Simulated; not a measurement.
# The cost of calculations on BSiF2

BSiF2 (SMILES [B+]=[Si](F)F) has 4 atoms, and is taken here with a charge of +1 and with spin multiplicity 1. A run at the r²SCAN-D4/def2-SVP level (60 basis functions) took 0.76 s, on 1 thread of an Intel Xeon 6975P-C (Granite Rapids). Every run below took under ten seconds.

Neighbour distances: Si–F 1.56 Å, B–Si 1.92 Å. Single points, run with an electronic-structure code. Each one ran with 1 thread of an Intel Xeon 6975P-C (Granite Rapids).

| Method | Basis | Energy (hartree) | HOMO–LUMO gap (eV) | Wall time | Notes |
| --- | --- | --- | --- | --- | --- |
| r²SCAN-D4 | def2-SVP (60 functions) | −513.19135 | 0.34 | 0.76 s | no search from other starts |
| HF | STO-3G (24 functions) | −505.67436 | – | 0.08 s |  |

No cost ratio is given, since the runs differ in settings.

The r²SCAN-D4/def2-SVP run was launched with `dft run input.yaml --threads 1 --pin off --max-ram 2610MiB --events-out events.jsonl --progress --plain --runs-dir runs`.

Times are wall-clock times, each measured once on a shared host, where other jobs can slow it. The program was a development build of December 2026, and later builds may differ in speed. Unless noted, its times include a search for a lower state from other starts. Results belong to these settings; their convergence is not shown here.
